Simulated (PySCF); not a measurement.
# Timings for C5H8OP: WP04 and PBE0

C5H8OP (SMILES C[PH2+]c1ccoc1) has 15 atoms, and is taken here with a charge of +1 and with spin multiplicity 1. An NMR calculation at the PBE0/pcSseg-1 level (166 basis functions) took 17 s in PySCF, on 1 thread of an Arm Neoverse V1. Every run below took under a minute.

Neighbour distances include: C–P 1.76 to 1.80 Å, C–O 1.32 to 1.35 Å, C–C 1.36 to 1.44 Å, P–H 1.41 Å. NMR calculations, run with PySCF 2.14.0 (with in-house routines). Settings: pcSseg-1 (166 functions); density fitting. Each one ran with 1 thread of an Arm Neoverse V1.

| Method | Mean C shielding (ppm) | Mean H shielding (ppm) | HOMO–LUMO gap (eV) | Wall time | Notes |
| --- | --- | --- | --- | --- | --- |
| PBE0 | 79.9 | 25.71 | 6.56 | 17 s | continuum solvent, benzene |
| WP04 | 66.5 | 26.18 | 5.35 | 17 s |  |

No cost ratio is given, since the runs differ in settings.

Each time is the wall time of a single run on a shared host, where other jobs can slow it. The results hold for the settings shown, and need not be converged.
